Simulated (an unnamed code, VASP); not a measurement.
# Zn16Se16 at 2 levels of theory: results, times and hardware

The system is a slab of composition Zn16Se16. A run at the HSE06 level (32 atoms, 3×4×1 k mesh) finished in 82 s in the unnamed code, on one NVIDIA GB300 GPU and 8 threads of an Arm Neoverse V2.

Cell: 32 atoms, edges of 6.532, 3.977 and 38.255 Å, angles of 90°. Single point with forces, populations and analysis of states, computed with the unnamed code. Settings: plane waves to 420 eV with PAW; a 3×4×1 k mesh; no spin polarisation. HSE06 took 82 s on one NVIDIA GB300 GPU and 8 threads of an Arm Neoverse V2. Result: gap 2.63 eV, largest force 0.156 eV/Å.

The cell is the same as above. Single point with forces and stress, computed with VASP 6.6.1. Settings: plane waves to 400 eV with PAW (Se, Zn); a 4×6×1 k mesh; no spin polarisation. PBEsol result: gap 1.44 eV, largest force 0.032 eV/Å.

The HSE06 run was launched with `dft run in.yaml --threads 8 --pin off --max-ram 118750MiB --runs-dir r --events-out ev --progress --plain --backend cuda --devices 0,`.

Times are wall-clock times, each measured once on a shared host, where other jobs can slow it. Other jobs may have used the GPU too. The times of the unnamed code are those of a development build of December 2026. Gaps lie between the cell's highest filled and lowest empty level on the k mesh. The results hold for the settings shown, and need not be converged.
